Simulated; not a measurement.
# Timings for Zr3Sn: PBE and r²SCAN

The system is a crystal of composition Zr3Sn. A run at the r²SCAN level (4 atoms, 8×8×8 k mesh) took 25 s, on 1 thread of an Intel Xeon at 2.7 GHz. Every run below took under a minute.

Cell: 4 atoms, space group Pm-3m, edges of 4.473, 4.473 and 4.469 Å, angles of 90°, 22.35 Å³ per atom. Single points with forces and stress, run with an electronic-structure code. Settings: an 8×8×8 k mesh; no spin polarisation. Hardware for each run: 1 thread of an Intel Xeon at 2.7 GHz.

| Method | Basis | Gap (eV) | Pressure (GPa) | Wall time | Notes |
| --- | --- | --- | --- | --- | --- |
| PBE | PAW, 420 eV | none | 0.0 | 55 s | also bands on a path, DOS, Bader charges, populations and fields on a grid |
| r²SCAN | PAW, 500 eV | none | −0.2 | 25 s |  |

No ratio is drawn from the two times, since the runs differ in settings.

The r²SCAN run was launched with `dft run input.yaml --threads 1 --pin off --max-ram 2560MiB --backend cpu --events-out ev --progress --plain --runs-dir out`.

Each time is the wall time of a single run on a shared host, where other jobs can slow it. The times of the program are those of a development build of December 2026. Results belong to these settings; their convergence is not shown here.
